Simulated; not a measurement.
How long does r²SCAN take for C6H9PS?

C6H9PS (SMILES CC(C)c1cscp1) has 17 atoms, and is taken here as neutral and with spin multiplicity 1. A run at the r²SCAN-D4/def2-SVP level (165 basis functions) finished in 3.0 s, on 4 threads of an Arm Neoverse V1.

Neighbour distances: C–S 1.71 to 1.72 Å, C–P 1.70 to 1.79 Å, C–C 1.35 to 1.53 Å, C–H 1.08 to 1.10 Å. Single points, run with an electronic-structure code. Each run used 4 threads of an Arm Neoverse V1.

Method     Basis                     Energy (hartree)  Wall time  Notes
r²SCAN-D4  def2-SVP (165 functions)  −973.00252        3.0 s      no search from other starts
HF         STO-3G (57 functions)     −959.75847        0.37 s

No ratio is drawn from the two times, since the runs differ in settings.

The r²SCAN-D4/def2-SVP run was launched with:
    dft run input.yaml --threads 4 --pin off --max-ram 7830MiB --events-out events.jsonl --progress --plain --runs-dir runs

Each time is the wall time of a single run on a host shared with other jobs, which makes it rough. The times of the program are those of a development build of December 2026. Unless noted, its times include a search for a lower state from other starts. Results belong to these settings; their convergence is not shown here.
